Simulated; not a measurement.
# What HF and MP2 cost for AlBrCl2F

AlBrCl2F has 5 atoms, and is taken here with a charge of −1 and with spin multiplicity 1. A run at the MP2/def2-SVPD level took 26 s, on 1 thread of an Arm Neoverse N1.

Neighbour distances: Al–Br 2.23 Å, Al–Cl 2.09 Å, Al–F 1.67 Å. No bond of normal length joins AlBrClF and Cl, which come within 3.07 Å. Single point with forces, run with an electronic-structure code. Settings: def2-SVPD. MP2 took 26 s on 1 thread of an Arm Neoverse N1. Result: energy −3833.12399 hartree, correlation energy −0.79946 hartree.

Another geometry was used too. Neighbour distances: Al–Br 2.23 Å, Al–Cl 2.09 Å, Al–F 1.64 Å. No bond of normal length joins AlBrClF and Cl, which come within 3.18 Å. Single point with forces, computed with an electronic-structure code. Settings: def2-SVPD. HF took 3.8 s on 1 thread of an Intel Xeon Platinum 8488C (Sapphire Rapids). Result: energy −3832.31903 hartree.

The MP2 run was launched with `dft run input.yaml --threads 1 --pin off --max-ram 2560MiB --backend cpu --events-out ev --progress --plain --runs-dir out`.

Times are wall-clock times, each measured once on a shared host, where other jobs can slow it. The times of the program are those of a development build of December 2026. Unless noted, its times include a search for a lower state from other starts. Results belong to these settings; their convergence is not shown here.
